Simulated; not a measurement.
# C2H7FInO at 3 levels of theory: results, times and hardware

C2H7FInO (SMILES CC[OH+][InH][F]) has 12 atoms, and is taken here with a charge of +1 and with spin multiplicity 1. A run at the CCSD(T)/def2-SVP level (117 basis functions) finished in 21 s, on 2 threads of an Intel Xeon Platinum 8259CL (Cascade Lake).

Neighbour distances include: In–F 1.93 Å, In–O 2.20 Å, C–O 1.49 Å, C–C 1.51 Å. Single points, computed with an electronic-structure code. Settings: core potential. Hardware for each run: 2 threads of an Intel Xeon Platinum 8259CL (Cascade Lake).
- MP2 (def2-TZVPP, 272 functions; 8 frozen orbitals): 11 s; energy −444.34566 hartree, correlation energy −1.11672 hartree
- CCSD(T) (def2-SVP, 117 functions; 8 frozen orbitals): 21 s; energy −443.72552 hartree, correlation energy −0.81024 hartree

No cost ratio is given, since the runs differ in settings.

Another geometry was used too. Neighbour distances include: In–F 1.94 Å, In–O 2.27 Å, C–O 1.44 Å, C–C 1.52 Å. Single point, computed with an electronic-structure code. Settings: def2-SVP (117 functions); no search from other starts; core potential. r²SCAN-D4 took 2.4 s on 2 threads of an Intel Xeon Platinum 8259CL (Cascade Lake). Result: energy −445.12540 hartree, HOMO–LUMO gap 4.87 eV.

The CCSD(T)/def2-SVP run was launched with `dft run input.yaml --threads 2 --pin off --max-ram 4350MiB --events-out events.jsonl --progress --plain --runs-dir runs`.

Times are wall-clock times, each measured once on a host shared with other jobs, which makes it rough. The program was a development build of December 2026, and later builds may differ in speed. Unless noted, its times include a search for a lower state from other starts. The results hold for the settings shown, and need not be converged.
